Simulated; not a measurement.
What PBE and CCSD(T) cost for C2H5NSi

C2H5NSi (SMILES C=[Si]=CN) has 9 atoms, and is taken here as neutral and with spin multiplicity 1. A run at the CCSD(T)/def2-TZVPP level (205 basis functions) finished in 1.7 min, on 2 threads of an Arm Neoverse V1. Every run below took under five minutes.

Neighbour distances: Si–C 1.76 to 1.90 Å, C–N 1.31 Å, N–H 1.01 Å, C–H 1.09 Å. Single points, run with an electronic-structure code. Settings: def2-TZVPP (205 functions). Each run used 2 threads of an Arm Neoverse V1.

Method     Energy (hartree)  Correlation energy (hartree)  HOMO–LUMO gap (eV)  Wall time  Notes
PBE-D4     −423.11230        –                             –                   2.8 s
r²SCAN-D4  −423.31582        –                             –                   6.0 s
B3LYP-D4   −423.45826        –                             –                   3.2 s
PBE0-D4    −423.14050        –                             3.65                3.7 s
ωB97M-V    −423.33689        –                             –                   12 s
CCSD(T)    −422.68976        −0.71986                      –                   1.7 min    8 frozen orbitals

On like hardware and at like settings, r²SCAN-D4 took about 2.2 times as long as PBE-D4, ωB97M-V about 4.4 times and CCSD(T) about 36 times.

The CCSD(T) run was launched with:
    dft run in.yaml --threads 2 --pin off --events-out ev --progress --plain --max-ram 4352MiB

Each time is the wall time of a single run on a host shared with other jobs, which makes it rough. The times of the program are those of a development build of December 2026. Unless noted, its times include a search for a lower state from other starts. The results hold for the settings shown, and need not be converged.
